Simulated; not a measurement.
# The cost of calculations on C5H7Cl2F

C5H7Cl2F (SMILES FC1CC(Cl)C(Cl)C1) has 15 atoms, and is taken here as neutral and with spin multiplicity 1. A run at the CCSD(T)/def2-SVP level (155 basis functions) took 56 s, on 4 threads of an Arm Neoverse V1.

Neighbour distances: C–Cl 1.82 to 1.83 Å, C–F 1.39 Å, C–C 1.53 to 1.55 Å, C–H 1.10 to 1.11 Å. Single points, computed with an electronic-structure code. Each one ran with 4 threads of an Arm Neoverse V1.
- MP2 (def2-TZVPP, 368 functions; 16 frozen orbitals): 17 s; energy −1213.46011 hartree, correlation energy −1.46853 hartree
- CCSD(T) (def2-SVP, 155 functions; 16 frozen orbitals): 56 s; energy −1212.58933 hartree, correlation energy −1.25070 hartree

No cost ratio is given, since the runs differ in settings.

Another geometry was used too. Neighbour distances: C–Cl 1.79 Å, C–F 1.38 Å, C–C 1.52 to 1.54 Å, C–H 1.09 Å. Single point, run with an electronic-structure code. Settings: def2-SVP (155 functions); no search from other starts. r²SCAN-D4 took 3.3 s on 4 threads of an Arm Neoverse V1. Result: energy −1214.27218 hartree.

The CCSD(T)/def2-SVP run was launched with `dft run input.yaml --threads 4 --pin off --max-ram 7830MiB --events-out events.jsonl --progress --plain --runs-dir runs`.

Times are wall-clock times, each measured once on a host shared with other jobs, which makes it rough. The times of the program are those of a development build of December 2026. Unless noted, its times include a search for a lower state from other starts. Results belong to these settings; their convergence is not shown here.
